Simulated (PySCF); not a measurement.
# Timings for C2H4O2Se: M06-2X and B3LYP

C2H4O2Se (SMILES OC(O)C=[Se]) has 9 atoms, and is taken here as neutral and with spin multiplicity 1. A TDDFT calculation at the B3LYP/def2-SVPD level (159 basis functions) took 13 s in PySCF, on 1 thread of an Arm Neoverse V1. Every run below took under a minute.

Neighbour distances include: C–Se 1.74 Å, C–O 1.39 Å, C–C 1.50 Å, O–H 0.96 to 0.97 Å. TDDFT calculation with polarisability, run with PySCF 2.14.0 (with in-house routines). Settings: def2-SVPD (159 functions); density fitting. B3LYP (6 singlets) took 13 s on 1 thread of an Arm Neoverse V1. Result: lowest singlet excitation 1.98 eV, HOMO–LUMO gap 3.28 eV.

The geometry is the same as above. Single point, computed with PySCF 2.14.0 (with in-house routines). Settings: def2-TZVP (196 functions); density fitting. M06-2X took 16 s on 1 thread of an Arm Neoverse V1. Result: energy −2630.60632 hartree, HOMO–LUMO gap 5.73 eV, dipole 1.99 D.

Times are wall-clock times, each measured once on a host shared with other jobs, which makes it rough. The results hold for the settings shown, and need not be converged.
